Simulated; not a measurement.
# What PBE and PBE0 cost for C34H34Si2

C34H34Si2 has 70 atoms, and is taken here with a charge of −1 and with spin multiplicity 2. A run at the PBE0-D4/def2-SVP level (682 basis functions) finished in 17 s, on one NVIDIA H100 GPU and 2 threads of an AMD EPYC 7R13 (Zen 3).

Neighbour distances: Si–C 1.85 to 1.89 Å, C–C 1.24 to 1.48 Å, C–H 1.10 to 1.11 Å. Single points, run with an electronic-structure code. Settings: def2-SVP (682 functions); unrestricted; no search from other starts; density fitting. Hardware for each run: one NVIDIA H100 GPU and 2 threads of an AMD EPYC 7R13 (Zen 3).

| Method | Energy (hartree) | Wall time | Notes |
| --- | --- | --- | --- |
| PBE-D4 | −1892.08761 | 11 s | started from an earlier run |
| PBE0-D4 | −1892.27848 | 17 s |  |

No cost ratio is given, since the runs differ in settings. The highest filled level lies above zero in at least one run, where the extra charge is then held only by the finite basis.

The PBE0-D4 run was launched with `dft run in.yaml --threads 2 --pin off --events-out ev --progress --plain --max-ram 32768MiB --backend cuda --devices 0, --max-vram 18GiB`.

Times are wall-clock times, each measured once on a shared host, where other jobs can slow it. Other jobs may have used the GPU too. The times of the program are those of a development build of December 2026. The results hold for the settings shown, and need not be converged.
